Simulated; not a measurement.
# Cd2TeSe: results and run times by method

The system is a crystal of composition Cd2TeSe. A run at the HSE06 level (4 atoms, 4×4×4 k mesh) needed 6.8 min, on 2 threads of an Arm Neoverse N1. Every run below took under ten minutes.

Cell: 4 atoms, space group R3m, edges of 7.775 Å, angles of 33.6°, 32.00 Å³ per atom. Single points with forces and stress, run with an electronic-structure code. Settings: no spin polarisation.

| Method | Basis | k mesh | Gap (eV) | Pressure (GPa) | Largest force (eV/Å) | Wall time | Hardware | Notes |
| --- | --- | --- | --- | --- | --- | --- | --- | --- |
| PBE | PAW, 420 eV | 4×4×4 | 0.20 | 1.3 | 0.030 | 5.0 s | 4 threads, Arm Neoverse N1 | also fields on a grid |
| r²SCAN | PAW, 500 eV | 6×6×6 | 0.64 | 0.0 | 0.005 | 39 s | 2 threads, Arm Neoverse N1 | also bands on a path |
| HSE06 | PAW, 420 eV | 4×4×4 | 1.04 | 0.2 | 0.033 | 6.8 min | 2 threads, Arm Neoverse N1 | also bands on a path and fields on a grid |
| PBE0 | PAW, 420 eV | 4×4×4 | 1.65 | 0.1 | 0.033 | 7.3 min | 2 threads, Arm Neoverse N1 | also bands on a path and fields on a grid |

No ratio to PBE is drawn for r²SCAN, HSE06 or PBE0, since the runs differ in hardware and settings. From PBE to HSE06 the gap goes from 0.20 to 1.04 eV.

Starting cell: 4 atoms, space group R3m, edges of 7.850 Å, angles of 33.6°, 32.95 Å³ per atom. Relaxations of cell and atoms, run with an electronic-structure code. Settings: a 6×6×6 k mesh; no spin polarisation. Hardware for each run: 2 threads of an Arm Neoverse N1.

| Method | Basis | Relaxed volume (Å³/atom) | Gap (eV) | Wall time |
| --- | --- | --- | --- | --- |
| PBEsol | PAW, 420 eV | 31.08 | 0.15 | 69 s |
| r²SCAN | PAW, 500 eV | 32.00 | 0.64 | 1.8 min |

No cost ratio is given, since the runs differ in settings.

The HSE06 run was launched with `dft run input.yaml --threads 2 --pin off --max-ram 2211MiB --backend cpu --events-out ev --progress --plain --runs-dir out`.

Times are wall-clock times, each measured once on a shared host, where other jobs can slow it. The times of the program are those of a development build of December 2026. Gaps are read on the k mesh, which can miss the band edges. The results hold for the settings shown, and need not be converged.
